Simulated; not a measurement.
# SrPd2As2 at 3 levels of theory: results, times and hardware

The system is a crystal of composition SrPd2As2. A run at the r²SCAN level (5 atoms, 9×9×9 k mesh) finished in 12 s, on 2 threads of an AMD EPYC 9R45 (Zen 5). Every run below took under five minutes.

Cell: 5 atoms, space group I4/mmm, edges of 6.020 Å, angles of 137.1°, 137.1° and 62.2°, 19.94 Å³ per atom. Single points with forces and stress, computed with an electronic-structure code. Settings: no spin polarisation.
- PBE (plane waves to 420 eV with PAW; 9×9×9 mesh): 2.7 s on 2 threads of an AMD EPYC 9R45 (Zen 5); no gap, pressure 1.9 GPa, largest force 0.045 eV/Å
- PBEsol (plane waves to 420 eV with PAW; 18×18×18 mesh): 2.5 min on 1 thread of an Intel Xeon at 2.7 GHz; no gap, pressure −2.8 GPa, largest force 0.212 eV/Å
- r²SCAN (plane waves to 500 eV with PAW; 9×9×9 mesh; also bands on a path): 12 s on 2 threads of an AMD EPYC 9R45 (Zen 5); no gap, pressure −0.2 GPa, largest force 0.022 eV/Å

No ratio to PBE is drawn for r²SCAN, since the runs differ in settings.

The r²SCAN run was launched with `dft run input.yaml --threads 2 --pin off --max-ram 5632MiB --backend cpu --events-out ev --progress --plain --runs-dir out`.

Times are wall-clock times, each measured once on a host shared with other jobs, which makes it rough. The times of the program are those of a development build of December 2026. The results hold for the settings shown, and need not be converged.
